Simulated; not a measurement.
How long does r²SCAN take for AlGeSiH4?

AlGeSiH4 (SMILES [SiH][AlH][GeH2]) has 7 atoms, and is taken here as neutral and with spin multiplicity 2. A run at the r²SCAN-D4/def2-SVP level (88 basis functions) took 4.2 s, on 2 threads of an Arm Neoverse V2. Every run below took under ten seconds.

Neighbour distances include: Al–Ge 2.39 Å, Al–Si 2.39 Å, Ge–H 1.66 to 1.67 Å, Si–H 1.52 Å. Single points, computed with an electronic-structure code. Settings: unrestricted. Each one ran with 2 threads of an Arm Neoverse V2.

Method     Basis                    Energy (hartree)  Wall time  Notes
r²SCAN-D4  def2-SVP (88 functions)  −2610.71291       4.2 s      no search from other starts
HF         STO-3G (40 functions)    −2578.46329       0.54 s

No cost ratio is given, since the runs differ in settings.

The r²SCAN-D4/def2-SVP run was launched with:
    dft run input.yaml --threads 2 --pin off --max-ram 4350MiB --events-out events.jsonl --progress --plain --runs-dir runs

Times are wall-clock times, each measured once on a host shared with other jobs, which makes it rough. The program was a development build of December 2026, and later builds may differ in speed. Unless noted, its times include a search for a lower state from other starts. The results hold for the settings shown, and need not be converged.
